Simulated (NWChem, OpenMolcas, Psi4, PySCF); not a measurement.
How long does CCSD(T) take for P4?

P4 (SMILES p12p3p1p23) has 4 atoms, and is taken here as neutral and with spin multiplicity 3, which need not be its ground state. A run at the CCSD(T)/def2-SVPD level (96 basis functions) finished in 5.6 min in Psi4, on 1 thread of an Intel Xeon at 2.5 GHz (Skylake/Cascade Lake).

Neighbour distances: P–P 2.18 Å. Single points, run with Psi4 1.11. Settings: def2-SVPD (96 functions); unrestricted.

Method   Energy (hartree)  Correlation energy (hartree)  Dipole (D)  Wall time  Hardware                                                Notes
PBE      −1364.25960       –                             0.00        53 s       1 thread, Intel Xeon Platinum 8259CL (Cascade Lake)     also forces
r²SCAN   −1364.77641       –                             0.37        2.3 min    1 thread, Intel Xeon Platinum 8259CL (Cascade Lake)     also forces
HF       −1362.39398       –                             0.64        25 s       1 thread, Intel Xeon at 2.5 GHz (Skylake/Cascade Lake)  also forces
B3LYP    −1364.92170       –                             0.56        2.0 min    1 thread, Intel Xeon at 2.5 GHz (Skylake/Cascade Lake)  also forces
HSE06    −1364.42878       –                             0.58        1.8 min    1 thread, Intel Xeon Platinum 8259CL (Cascade Lake)     also forces
ωB97M-V  −1364.79129       –                             0.61        2.2 min    1 thread, Intel Xeon 6975P-C (Granite Rapids)
B2PLYP   −1364.33957       –                             –           26 s       1 thread, Intel Xeon 6975P-C (Granite Rapids)           20 frozen orbitals; density fitting for correlation
MP2      −1362.84683       −0.45285                      –           20 s       1 thread, Intel Xeon at 2.5 GHz (Skylake/Cascade Lake)  20 frozen orbitals
MP3      −1362.87074       −0.47676                      –           20 s       1 thread, Intel Xeon Platinum 8259CL (Cascade Lake)     20 frozen orbitals
CCSD     −1362.87863       −0.48465                      –           2.8 min    1 thread, Intel Xeon at 2.5 GHz (Skylake/Cascade Lake)  20 frozen orbitals
CCSD(T)  −1362.90986       −0.51588                      –           5.6 min    1 thread, Intel Xeon at 2.5 GHz (Skylake/Cascade Lake)  20 frozen orbitals

At the same numerical settings on the same kind of machine, CCSD(T) took about 16 times as long as MP2. No ratio to MP2 is drawn for MP3, since the runs differ in hardware. MP2 gives 88 % of the correlation energy of CCSD(T).

The geometry is the same as above. Single points, run with PySCF 2.14.0. Settings: def2-SVPD (96 functions); unrestricted.

Method   Energy (hartree)  Correlation energy (hartree)  Dipole (D)  Notes
PBE      −1364.25960       –                             0.00
r²SCAN   −1364.77817       –                             0.57
B3LYP    −1364.92170       –                             0.56
B2PLYP   −1364.33943       –                             –           20 frozen orbitals
CCSD(T)  −1362.90986       −0.51588                      –           20 frozen orbitals

The geometry is the same as above. Single points, computed with OpenMolcas 26.06. Settings: def2-SVPD (96 functions); unrestricted. Hardware for each run: 1 thread of an Arm Neoverse V1.

Method  Energy (hartree)  Dipole (D)
PBE     −1364.25960       0.00
r²SCAN  −1364.77622       0.00
HF      −1362.39398       0.64
PBE0    −1364.36347       0.58

The geometry is the same as above. Single points, run with NWChem 7.3.0. Settings: def2-SVPD (96 functions); unrestricted.

Method  Energy (hartree)  Correlation energy (hartree)  Dipole (D)  Notes
HF      −1362.39398       –                             0.64
B3LYP   −1364.92170       –                             0.56
B2PLYP  −1364.33943       –                             –           20 frozen orbitals
MP2     −1362.84683       −0.45285                      –           20 frozen orbitals

No ratio to HF is drawn for B3LYP, B2PLYP or MP2, since the runs differ in hardware or settings.

The CCSD(T) (Psi4) run was launched with:
    psi4 -n 1 input.dat output.dat

Each time is the wall time of a single run on a shared host, where other jobs can slow it. Results belong to these settings; their convergence is not shown here.
